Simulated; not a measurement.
# Na5H5 at 6 levels of theory: results, times and hardware

Na5H5 has 10 atoms, and is taken here as neutral and with spin multiplicity 1. A run at the CCSD(T)/def2-SVP level (100 basis functions) took 13 s, on 4 threads of an Arm Neoverse V1, building on an earlier run. Every run below took under a minute.

Neighbour distances: Na–Na 3.47 to 3.76 Å, Na–H 2.02 to 2.03 Å, H–H 0.76 Å. No bond of normal length joins Na5H3 and H2, which come within 2.65 Å. Single points, computed with an electronic-structure code. Settings: no search from other starts; started from an earlier run. Hardware for each run: 4 threads of an Arm Neoverse V1.
- BLYP-D4 (def2-TZVP, 190 functions): 3.3 s; energy −814.44434 hartree, HOMO–LUMO gap 1.70 eV
- PBE-D4 (def2-TZVP, 190 functions; also forces): 3.2 s; energy −813.84746 hartree, HOMO–LUMO gap 1.70 eV, dipole 0.68 D
- r²SCAN-D4 (def2-TZVP, 190 functions): 6.0 s; energy −814.27469 hartree, HOMO–LUMO gap 1.88 eV
- PBE0-D4 (def2-TZVP, 190 functions): 3.4 s; energy −813.92350 hartree, HOMO–LUMO gap 2.70 eV
- r²SCANh-D4 (def2-TZVP, 190 functions): 7.0 s; energy −814.26033 hartree, HOMO–LUMO gap 2.25 eV
- CCSD(T) (def2-SVP, 100 functions; 5 frozen orbitals): 13 s; energy −811.99520 hartree, correlation energy −0.15727 hartree

No ratio to PBE-D4/def2-TZVP is drawn for the higher levels, since the runs differ in settings.

The CCSD(T)/def2-SVP run was launched with `dft run in.yaml --threads 4 --pin off --events-out ev --progress --plain --max-ram 3916MiB`.

Each time is the wall time of a single run on a host shared with other jobs, which makes it rough. The times of the program are those of a development build of December 2026. The results hold for the settings shown, and need not be converged.
